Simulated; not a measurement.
The cost of calculations on CH9BGeSi

CH9BGeSi (SMILES B[CH2][GeH2][SiH3]) has 13 atoms, and is taken here as neutral and with spin multiplicity 1. A run at the CCSD(T)/def2-TZVPP level (278 basis functions) finished in 4.8 min, on 4 threads of an Arm Neoverse V1. Every run below took under five minutes.

Neighbour distances include: Ge–Si 2.39 Å, Ge–C 2.02 Å, B–C 1.52 Å, Ge–H 1.54 Å. Single points, run with an electronic-structure code. Hardware for each run: 4 threads of an Arm Neoverse V1.

Method     Basis                       Energy (hartree)  Correlation energy (hartree)  HOMO–LUMO gap (eV)  Dipole (D)  Wall time  Notes
PBE-D4     def2-TZVPP (278 functions)  −2434.29961       –                             5.12                1.10        3.5 s      also forces
r²SCAN-D4  def2-TZVPP (278 functions)  −2434.79454       –                             5.70                1.03        7.5 s      also forces
PBE0-D4    def2-TZVPP (278 functions)  −2434.40601       –                             7.11                –           4.7 s
ωB97M-V    def2-TZVPP (278 functions)  −2434.67595       –                             10.99               0.97        17 s       also forces
ωB97X-V    def2-TZVPP (278 functions)  −2434.62441       –                             11.44               –           12 s
B2PLYP     def2-TZVPP (278 functions)  −2434.30926       –                             –                   –           8.0 s      16 frozen orbitals
MP2        def2-QZVPP (543 functions)  −2433.12748       −0.96925                      –                   –           39 s       16 frozen orbitals
CCSD(T)    def2-TZVPP (278 functions)  −2432.86737       −0.76312                      –                   –           4.8 min    16 frozen orbitals

At the same numerical settings on the same kind of machine, r²SCAN-D4/def2-TZVPP took about 2.2 times as long as PBE-D4/def2-TZVPP, and ωB97M-V/def2-TZVPP about 4.8 times. No ratio to PBE-D4/def2-TZVPP is drawn for the other higher levels, since the runs differ in settings.

The CCSD(T)/def2-TZVPP run was launched with:
    dft run in.yaml --threads 4 --pin off --events-out ev --progress --plain --max-ram 10444MiB

Times are wall-clock times, each measured once on a shared host, where other jobs can slow it. The program was a development build of December 2026, and later builds may differ in speed. Unless noted, its times include a search for a lower state from other starts. Results belong to these settings; their convergence is not shown here.
